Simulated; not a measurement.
# How long does CCSD(T) take for CH7NOSi?

CH7NOSi (SMILES N[SiH2]CO) has 11 atoms, and is taken here as neutral and with spin multiplicity 1. A run at the CCSD(T)/def2-TZVPP level (233 basis functions) needed 7.9 min, on 2 threads of an Arm Neoverse V1.

Neighbour distances include: Si–N 1.73 Å, Si–C 1.88 Å, C–O 1.42 Å, Si–H 1.49 Å. Single points, run with an electronic-structure code. Each run used 2 threads of an Arm Neoverse V1.

| Method | Basis | Energy (hartree) | Correlation energy (hartree) | HOMO–LUMO gap (eV) | Dipole (D) | Wall time | Notes |
| --- | --- | --- | --- | --- | --- | --- | --- |
| BLYP-D4 | def2-TZVPP (233 functions) | −461.83923 | – | 5.15 | – | 3.0 s |  |
| revPBE-D4 | def2-TZVPP (233 functions) | −461.79105 | – | 5.24 | – | 2.8 s |  |
| B97M-V | def2-TZVPP (233 functions) | −461.77790 | – | 5.88 | – | 14 s |  |
| r²SCAN-D4 | def2-TZVPP (233 functions) | −461.76665 | – | 6.05 | 2.55 | 7.5 s | also forces |
| HSE06-D4 | def2-TZVPP (233 functions) | −461.55847 | – | 6.78 | – | 4.3 s |  |
| PBE0-D4 | def2-TZVPP (233 functions) | −461.57450 | – | 7.56 | – | 4.1 s |  |
| r²SCAN0-D4 | def2-TZVPP (233 functions) | −461.74176 | – | 8.12 | – | 7.5 s |  |
| B2PLYP | def2-TZVPP (233 functions) | −461.63321 | – | – | – | 7.5 s | 8 frozen orbitals |
| MP2 | def2-QZVPP (451 functions) | −461.12401 | −0.81713 | – | – | 33 s | 8 frozen orbitals |
| RPA@PBE | def2-TZVPP (233 functions) | −461.49688 | −1.25663 | – | – | 7.5 s | 8 frozen orbitals |
| CCSD(T) | def2-TZVPP (233 functions) | −461.11751 | −0.82832 | – | – | 7.9 min | 8 frozen orbitals |

With matching settings and hardware, B2PLYP/def2-TZVPP took about 2.5 times as long as BLYP-D4/def2-TZVPP, RPA@PBE/def2-TZVPP about 2.5 times and CCSD(T)/def2-TZVPP about 160 times. No ratio to BLYP-D4/def2-TZVPP is drawn for r²SCAN-D4/def2-TZVPP or MP2/def2-QZVPP, since the runs differ in settings.

The CCSD(T)/def2-TZVPP run was launched with `dft run in.yaml --threads 2 --pin off --events-out ev --progress --plain --max-ram 4352MiB`.

Each time is the wall time of a single run on a host shared with other jobs, which makes it rough. The times of the program are those of a development build of December 2026. Unless noted, its times include a search for a lower state from other starts. The results hold for the settings shown, and need not be converged.
